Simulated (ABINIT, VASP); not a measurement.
# Timings for BeCl3: PBE and r²SCAN

The system is a crystal of composition BeCl3. A run at the r²SCAN-D3(BJ) level (4 atoms, 8×8×4 k mesh) finished in 8.0 min in VASP, with 1 MPI rank on an Intel Xeon.

Cell: 4 atoms, space group P6/mmm, edges of 4.054, 4.054 and 7.218 Å, angles of 90°, 90° and 120°, 25.69 Å³ per atom. Single point with forces and stress, run with VASP 6.6.1. Settings: plane waves to 660 eV with PAW (Be, Cl); an 8×8×4 k mesh; no spin polarisation. r²SCAN-D3(BJ) took 8.0 min with 1 MPI rank on an Intel Xeon. Result: no gap, pressure 6.5 GPa.

The time of r²SCAN-D3(BJ) includes a first step with PBE, which took 2.0 min.

Another cell: 4 atoms, space group P6/mmm, edges of 4.000, 4.000 and 7.120 Å, angles of 90°, 90° and 120°, 24.66 Å³ per atom. Single point with forces and stress, computed with ABINIT 10.8.3 (patched build). Settings: plane waves to 1442 eV with PseudoDojo NC SR PBE v0.5 stringent; a 6×6×3 k mesh; no spin polarisation; PBE. Result: no gap, pressure 9.3 GPa.

Each step of the r²SCAN-D3(BJ) run was launched with `mpirun -np 1 vasp_std > vasp.out`.

Each time is the wall time of a single run on a shared host, where other jobs can slow it. Results belong to these settings; their convergence is not shown here.
